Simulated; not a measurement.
# C2H3BO at 6 levels of theory: results, times and hardware

C2H3BO has 7 atoms, and is taken here as neutral and with spin multiplicity 1. A run at the CCSD(T)/def2-TZVPP level (166 basis functions) finished in 27 s, on 2 threads of an Arm Neoverse V2. Every run below took under a minute.

Neighbour distances include: C–O 1.34 Å, C–C 1.34 Å, B–C 1.55 Å, O–H 0.96 Å. Single points, run with an electronic-structure code. Settings: def2-TZVPP (166 functions). Hardware for each run: 2 threads of an Arm Neoverse V2.

| Method | Energy (hartree) | Correlation energy (hartree) | HOMO–LUMO gap (eV) | Wall time | Notes |
| --- | --- | --- | --- | --- | --- |
| PBE-D4 | −177.78180 | – | – | 1.2 s |  |
| r²SCAN-D4 | −177.89605 | – | – | 2.7 s |  |
| B3LYP-D4 | −178.01764 | – | – | 1.7 s |  |
| PBE0-D4 | −177.79101 | – | 4.15 | 1.7 s |  |
| ωB97M-V | −177.93936 | – | – | 5.5 s |  |
| CCSD(T) | −177.63742 | −0.68253 | – | 27 s | 4 frozen orbitals |

At the same numerical settings on the same kind of machine, r²SCAN-D4 took about 2.1 times as long as PBE-D4, ωB97M-V about 4.4 times and CCSD(T) about 22 times.

The CCSD(T) run was launched with `dft run in.yaml --threads 2 --pin off --events-out ev --progress --plain --max-ram 4352MiB`.

Each time is the wall time of a single run on a host shared with other jobs, which makes it rough. The times of the program are those of a development build of December 2026. Unless noted, its times include a search for a lower state from other starts. Results belong to these settings; their convergence is not shown here.
